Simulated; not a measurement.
What PBE0 and CCSD(T) cost for CH3FOZn

CH3FOZn (SMILES C[O][Zn][F]) has 7 atoms, and is taken here as neutral and with spin multiplicity 1. A run at the CCSD(T)/def2-TZVP level (159 basis functions) took 95 s, on 2 threads of an Arm Neoverse V2. Every run below took under five minutes.

Neighbour distances: Zn–F 1.73 Å, Zn–O 1.76 Å, C–O 1.40 Å, C–H 1.11 Å. Single points, run with an electronic-structure code. Each one ran with 2 threads of an Arm Neoverse V2.

Method   Basis                       Energy (hartree)  Correlation energy (hartree)  HOMO–LUMO gap (eV)  Dipole (D)  Wall time  Notes
PBE0     def2-TZVPD (195 functions)  −1994.02258       –                             6.39                1.86        5.7 s      also forces
CCSD(T)  def2-TZVP (159 functions)   −1993.13379       −1.29721                      –                   –           95 s       8 frozen orbitals

No ratio is drawn from the two times, since the runs differ in settings.

The CCSD(T)/def2-TZVP run was launched with:
    dft run input.yaml --threads 2 --pin off --max-ram 4350MiB --events-out events.jsonl --progress --plain --runs-dir runs

Times are wall-clock times, each measured once on a shared host, where other jobs can slow it. The times of the program are those of a development build of December 2026. Unless noted, its times include a search for a lower state from other starts. Results belong to these settings; their convergence is not shown here.
